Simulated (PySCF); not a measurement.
# What CAM-B3LYP and PBE0 cost for C5H5NO3S

C5H5NO3S (SMILES O=S(=O)(O)c1cccnc1) has 15 atoms, and is taken here as neutral and with spin multiplicity 1. An NMR calculation at the PBE0/pcSseg-1 level (202 basis functions) needed 25 s in PySCF, on 1 thread of an Intel Xeon 6975P-C (Granite Rapids).

Neighbour distances include: S–O 1.44 to 1.62 Å, C–S 1.77 Å, C–N 1.33 Å, C–C 1.39 to 1.40 Å. NMR calculations, run with PySCF 2.14.0 (with in-house routines). Settings: pcSseg-1 (202 functions); density fitting. Hardware for each run: 1 thread of an Intel Xeon 6975P-C (Granite Rapids).

| Method | Mean C shielding (ppm) | Mean H shielding (ppm) | HOMO–LUMO gap (eV) | Wall time | Notes |
| --- | --- | --- | --- | --- | --- |
| CAM-B3LYP | 33.5 | 23.63 | 8.78 | 31 s |  |
| PBE0 | 39.5 | 23.55 | 6.24 | 25 s | also field gradients |

No ratio is drawn from the two times, since the runs differ in settings.

Times are wall-clock times, each measured once on a shared host, where other jobs can slow it. The results hold for the settings shown, and need not be converged.
